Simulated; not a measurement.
# C11H13ClTi at 11 levels of theory: results, times and hardware

C11H13ClTi (SMILES [CH3][Ti]12345678([Cl])([CH]9[CH]1[CH]2[CH]3[CH]94)[CH]1[CH]5[CH]6[CH]7[CH]18) has 26 atoms, and is taken here as neutral and with spin multiplicity 1. A run at the CCSD(T)/def2-TZVPP level (629 basis functions) finished in 2.1 min, on one NVIDIA H100 GPU and 11 threads of an AMD EPYC 7R13 (Zen 3). Every run below took under five minutes.

Neighbour distances: Ti–Cl 2.31 Å, Ti–C 2.16 to 2.40 Å, C–C 1.40 to 1.42 Å, C–H 1.08 to 1.09 Å. Single points, computed with an electronic-structure code. Each one ran with one NVIDIA H100 GPU and 11 threads of an AMD EPYC 7R13 (Zen 3).

| Method | Basis | Energy (hartree) | Correlation energy (hartree) | HOMO–LUMO gap (eV) | Dipole (D) | Wall time | Notes |
| --- | --- | --- | --- | --- | --- | --- | --- |
| LDA | def2-TZVPP (629 functions) | −1729.49536 | – | 2.50 | – | 2.5 s |  |
| revPBE-D4 | def2-TZVPP (629 functions) | −1736.72177 | – | 2.62 | – | 2.7 s |  |
| B97M-V | def2-TZVPP (629 functions) | −1736.64794 | – | 3.01 | – | 4.0 s |  |
| r²SCAN-D4 | def2-TZVPP (629 functions) | −1736.64928 | – | 2.91 | 3.48 | 3.6 s | also forces |
| HSE06-D4 | def2-TZVPP (629 functions) | −1736.04974 | – | 3.93 | – | 3.1 s |  |
| PBE0-D4 | def2-TZVPP (629 functions) | −1736.09284 | – | 4.70 | – | 2.8 s |  |
| r²SCANh-D4 | def2-TZVPP (629 functions) | −1736.61350 | – | 3.71 | – | 3.2 s |  |
| B2PLYP | def2-TZVPP (629 functions) | −1736.26053 | – | – | – | 4.5 s | 21 frozen orbitals |
| MP2 | def2-QZVPP (1180 functions) | −1734.94488 | −2.67466 | – | – | 10 s | 21 frozen orbitals |
| RPA@PBE | def2-TZVPP (629 functions) | −1735.95633 | −3.89102 | – | – | 6.5 s | 21 frozen orbitals |
| CCSD(T) | def2-TZVPP (629 functions) | −1734.89075 | −2.66536 | – | – | 2.1 min | 21 frozen orbitals |

No ratio to LDA/def2-TZVPP is drawn for the higher levels, because of different settings or a GPU on a shared host.

The CCSD(T)/def2-TZVPP run was launched with `dft run in.yaml --threads 11 --pin off --events-out ev --progress --plain --max-ram 110592MiB --backend cuda --devices 0, --max-vram 75GiB`.

Each time is the wall time of a single run on a shared host, where other jobs can slow it. The program was a development build of December 2026, and later builds may differ in speed. Unless noted, its times include a search for a lower state from other starts. Results belong to these settings; their convergence is not shown here.
